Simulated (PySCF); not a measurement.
# How long does PBE0 take for C5H5ClOSe?

C5H5ClOSe (SMILES COc1ccc(Cl)[se]1) has 13 atoms, and is taken here as neutral and with spin multiplicity 1. An NMR calculation at the PBE0/pcSseg-1 level (192 basis functions) needed 30 s in PySCF, on 1 thread of an Arm Neoverse V1. Every run below took under a minute.

Neighbour distances include: C–Se 1.88 to 1.90 Å, C–Cl 1.71 Å, C–O 1.34 to 1.40 Å, C–C 1.35 to 1.42 Å. NMR calculations with field gradients, run with PySCF 2.14.0 (with in-house routines). Settings: pcSseg-1 (192 functions); density fitting. Hardware for each run: 1 thread of an Arm Neoverse V1.

| Method | Mean C shielding (ppm) | Mean H shielding (ppm) | HOMO–LUMO gap (eV) | Wall time | Notes |
| --- | --- | --- | --- | --- | --- |
| KT3 | 69.5 | 26.89 | 3.64 | 43 s | also a triplet excitation |
| PBE0 | 61.9 | 26.77 | 5.58 | 30 s |  |

No ratio is drawn from the two times, since the runs differ in settings.

Times are wall-clock times, each measured once on a shared host, where other jobs can slow it. The results hold for the settings shown, and need not be converged.
